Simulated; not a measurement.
# How long does HSE06 take for CdZnO2?

The system is a periodic cell of composition CdZnO2. A run at the HSE06 level (16 atoms, 4×4×4 k mesh) finished in 5.1 min, on 8 threads of an Intel Xeon 6975P-C (Granite Rapids). Every run below took under ten minutes.

Cell: 16 atoms, space group P1, edges of 6.425, 6.388 and 6.837 Å, angles of 104.8°, 105.3° and 115.9°, 13.75 Å³ per atom. Single points with forces, stress and bands on a path, run with an electronic-structure code. Settings: plane waves to 420 eV with PAW; no spin polarisation.

| Method | k mesh | Gap (eV) | Pressure (GPa) | Largest force (eV/Å) | Wall time | Hardware | Notes |
| --- | --- | --- | --- | --- | --- | --- | --- |
| PBEsol | 8×8×6 | none | 0.0 | 0.000 | 4.1 min | 4 threads, Intel Xeon Platinum 8488C (Sapphire Rapids) | also DOS and fields on a grid |
| HSE06 | 4×4×4 | 1.60 | 1.7 | 0.164 | 5.1 min | 8 threads, Intel Xeon 6975P-C (Granite Rapids) |  |

No cost ratio is given, since the runs differ in hardware and settings.

The HSE06 run was launched with `dft run input.yaml --threads 8 --pin off --max-ram 20480MiB --backend cpu --events-out ev --progress --plain --runs-dir out`.

Times are wall-clock times, each measured once on a shared host, where other jobs can slow it. The times of the program are those of a development build of December 2026. Gaps are read on the k mesh, which can miss the band edges. The results hold for the settings shown, and need not be converged.
